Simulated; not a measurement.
# Timings for C4H3Al: BLYP, CCSD(T) and more

C4H3Al (SMILES C#CC#[C][AlH2]) has 8 atoms, and is taken here as neutral and with spin multiplicity 1. A run at the CCSD(T)/def2-TZVPP level (208 basis functions) finished in 1.9 min, on 2 threads of an Arm Neoverse N1. Every run below took under five minutes.

Neighbour distances: Al–C 1.91 Å, C–C 1.21 to 1.36 Å, Al–H 1.58 Å, C–H 1.06 Å. Single points, run with an electronic-structure code. Each run used 2 threads of an Arm Neoverse N1.

| Method | Basis | Energy (hartree) | Correlation energy (hartree) | HOMO–LUMO gap (eV) | Dipole (D) | Wall time | Notes |
| --- | --- | --- | --- | --- | --- | --- | --- |
| BLYP-D4 | def2-TZVPP (208 functions) | −396.56085 | – | 3.42 | – | 4.0 s |  |
| revPBE-D4 | def2-TZVPP (208 functions) | −396.51444 | – | 3.49 | – | 3.7 s |  |
| B97M-V | def2-TZVPP (208 functions) | −396.54671 | – | 3.78 | – | 18 s |  |
| r²SCAN-D4 | def2-TZVPP (208 functions) | −396.46724 | – | 3.87 | 0.78 | 9.5 s | also forces |
| HSE06-D4 | def2-TZVPP (208 functions) | −396.26443 | – | 4.52 | – | 5.5 s |  |
| PBE0-D4 | def2-TZVPP (208 functions) | −396.27920 | – | 5.28 | – | 4.7 s |  |
| ωB97X-V | def2-TZVPP (208 functions) | −396.49259 | – | 9.38 | – | 15 s |  |
| B2PLYP | def2-TZVPP (208 functions) | −396.34381 | – | – | – | 10 s | 9 frozen orbitals |
| MP2 | def2-QZVPP (388 functions) | −395.80528 | −0.71344 | – | – | 31 s | 9 frozen orbitals |
| RPA@PBE | def2-TZVPP (208 functions) | −396.11959 | −1.09195 | – | – | 8.5 s | 9 frozen orbitals |
| CCSD(T) | def2-TZVPP (208 functions) | −395.80755 | −0.72863 | – | – | 1.9 min | 9 frozen orbitals |

With matching settings and hardware, B2PLYP/def2-TZVPP took about 2.5 times as long as BLYP-D4/def2-TZVPP, RPA@PBE/def2-TZVPP about 2.1 times and CCSD(T)/def2-TZVPP about 29 times. No ratio to BLYP-D4/def2-TZVPP is drawn for r²SCAN-D4/def2-TZVPP or MP2/def2-QZVPP, since the runs differ in settings.

The CCSD(T)/def2-TZVPP run was launched with `dft run in.yaml --threads 2 --pin off --events-out ev --progress --plain --max-ram 4352MiB`.

Each time is the wall time of a single run on a shared host, where other jobs can slow it. The times of the program are those of a development build of December 2026. Unless noted, its times include a search for a lower state from other starts. Results belong to these settings; their convergence is not shown here.
